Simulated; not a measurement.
# What PBE and CCSDT(Q) cost for CHAlGa

CHAlGa has 4 atoms, and is taken here with a charge of +1 and with spin multiplicity 1. A run at the CCSDT(Q)/cc-pVDZ level (64 basis functions) took 33 s, on 1 thread of an Arm Neoverse V1.

Neighbour distances: Ga–Al 2.80 Å, Ga–C 1.86 Å, Al–C 1.82 Å, Al–H 1.58 Å. Single points, computed with an electronic-structure code. Settings: cc-pVDZ (64 functions). Each run used 1 thread of an Arm Neoverse V1.

| Method | Energy (hartree) | Correlation energy (hartree) | Wall time | Notes |
| --- | --- | --- | --- | --- |
| PBE | −2205.05680 | – | 28 s | unrestricted |
| r²SCAN | −2205.46760 | – | 96 s | unrestricted |
| HF | −2203.20669 | – | 11 s | unrestricted |
| B3LYP | −2205.60305 | – | 28 s | unrestricted |
| HSE06 | −2205.10663 | – | 50 s | unrestricted |
| PBE0 | −2205.10462 | – | 2.4 s |  |
| B2PLYP | −2204.95601 | – | 35 s | 20 frozen orbitals; unrestricted |
| MP2 | −2203.39141 | −0.22561 | 5.5 s | 20 frozen orbitals |
| RPA@PBE | −2203.53845 | −0.39297 | 34 s | 20 frozen orbitals; unrestricted |
| MRCISD+Q(8,8) | −2203.43787 | – | 22 s | frozen core |
| SC-NEVPT2(8,8) | −2203.39983 | – | 21 s | frozen core |
| CCSD(T) | −2203.43693 | −0.27113 | 19 s | 20 frozen orbitals |
| BCCD(T) | −2203.43688 | −0.27108 | 20 s | 20 frozen orbitals |
| CCSDT(Q) | −2203.44003 | −0.27422 | 33 s | 20 frozen orbitals |

At the same numerical settings on the same kind of machine, SC-NEVPT2(8,8) took about 8.5 times as long as PBE0, CCSD(T) about 7.7 times and CCSDT(Q) about 13 times. No ratio to PBE0 is drawn for B2PLYP or RPA@PBE, since the runs differ in settings. ⟨S²⟩ of the unrestricted determinant reaches 1.12, against 0.00 for a pure spin state. CCSDT(Q) lies 3.10 millihartree below CCSD(T). The T1 diagnostic reaches 0.059, so coupled cluster is less dependable here than usual.

The CCSDT(Q) run was launched with `dft run in.yaml --threads 1 --pin off --events-out ev --progress --plain --max-ram 2393MiB`.

Each time is the wall time of a single run on a shared host, where other jobs can slow it. The times of the program are those of a development build of December 2026. Unless noted, its times include a search for a lower state from other starts. The results hold for the settings shown, and need not be converged.
